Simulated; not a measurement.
# What PBE and r²SCAN cost for Si6C

The system is a crystal of composition Si6C. A run at the r²SCAN level (14 atoms, 6×6×6 k mesh) took 31 s, on 1 thread of an Intel Xeon 6975P-C (Granite Rapids). Every run below took under a minute.

Cell: 14 atoms, space group R-3, edges of 6.289 Å, angles of 99.5°, 16.94 Å³ per atom. Single points with forces and stress, computed with an electronic-structure code. Settings: no spin polarisation. Each one ran with 1 thread of an Intel Xeon 6975P-C (Granite Rapids).

| Method | Basis | k mesh | Gap (eV) | Pressure (GPa) | Largest force (eV/Å) | Wall time |
| --- | --- | --- | --- | --- | --- | --- |
| PBE | PAW, 420 eV | 3×3×3 | 0.66 | 0.0 | 0.056 | 2.4 s |
| r²SCAN | PAW, 500 eV | 6×6×6 | 0.73 | −1.3 | 0.225 | 31 s |

No ratio is drawn from the two times, since the runs differ in settings.

The r²SCAN run was launched with `dft run input.yaml --threads 1 --pin off --max-ram 2560MiB --backend cpu --events-out ev --progress --plain --runs-dir out`.

Each time is the wall time of a single run on a host shared with other jobs, which makes it rough. The program was a development build of December 2026, and later builds may differ in speed. Gaps are read on the k mesh, which can miss the band edges. Results belong to these settings; their convergence is not shown here.
